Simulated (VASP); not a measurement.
# Ca3C: results and run times by method

The system is a crystal of composition Ca3C. A run at the r²SCAN level (4 atoms, 11×11×11 k mesh) needed 6.9 min in VASP, with 1 MPI rank on an AMD EPYC (Zen 5).

Starting cell: 4 atoms, space group Pm-3m, edges of 4.483 Å, angles of 90°, 22.53 Å³ per atom. Relaxation of cell and atoms, computed with VASP 6.6.1. Settings: plane waves to 600 eV with PAW (C, Ca_sv); a 10×10×10 k mesh; no spin polarisation. PBE took 3.1 min with 1 MPI rank on an AMD EPYC 9R45 (Zen 5). Result: relaxed volume 23.21 Å³/atom, no gap.

Another cell: 4 atoms, space group Pm-3m, edges of 4.471 Å, angles of 90°, 22.35 Å³ per atom. Single point with fields on a grid, computed with VASP 6.6.1. Settings: plane waves to 660 eV with PAW (C, Ca_sv); an 11×11×11 k mesh; no spin polarisation. r²SCAN took 6.9 min with 1 MPI rank on an AMD EPYC (Zen 5). Result: gap 0.02 eV, pressure 0.2 GPa.

The time of r²SCAN includes a first step with PBE, which took 2.1 min.

Each step of the r²SCAN run was launched with `mpirun -np 1 vasp_std > vasp.out`.

Each time is the wall time of a single run on a host shared with other jobs, which makes it rough. Gaps are read on the k mesh, which can miss the band edges. Results belong to these settings; their convergence is not shown here.
